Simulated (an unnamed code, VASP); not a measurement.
How long does r²SCAN take for PbGe2P2?

The system is a crystal of composition PbGe2P2. A relaxation of cell and atoms at the r²SCAN+rVV10 level (5 atoms, 8×8×8 k mesh) took 9.7 min in the unnamed code, on 2 threads of an Intel Xeon at 2.5 GHz (Skylake/Cascade Lake).

Starting cell: 5 atoms, space group Immm, edges of 5.945 Å, angles of 147.6°, 98.7° and 90.3°, 21.57 Å³ per atom. Relaxation of cell and atoms, run with the unnamed code. Settings: plane waves to 500 eV with PAW; an 8×8×8 k mesh; no spin polarisation. r²SCAN+rVV10 took 9.7 min on 2 threads of an Intel Xeon at 2.5 GHz (Skylake/Cascade Lake). Result: relaxed volume 22.10 Å³/atom, no gap.

The cell is the same as at the start above. Single point with forces and stress, run with VASP 6.6.1. Settings: plane waves to 500 eV with PAW (Ge_d, P, Pb_d); a 6×6×6 k mesh; no spin polarisation; PBEsol with 1 MPI rank on an Intel Xeon. Result: no gap, pressure −0.1 GPa, largest force 0.014 eV/Å.

The r²SCAN+rVV10 run was launched with:
    dft run input.yaml --threads 2 --pin off --max-ram 2211MiB --backend cpu --events-out ev --progress --plain --runs-dir out

Each time is the wall time of a single run on a host shared with other jobs, which makes it rough. The times of the unnamed code are those of a development build of December 2026. The results hold for the settings shown, and need not be converged.
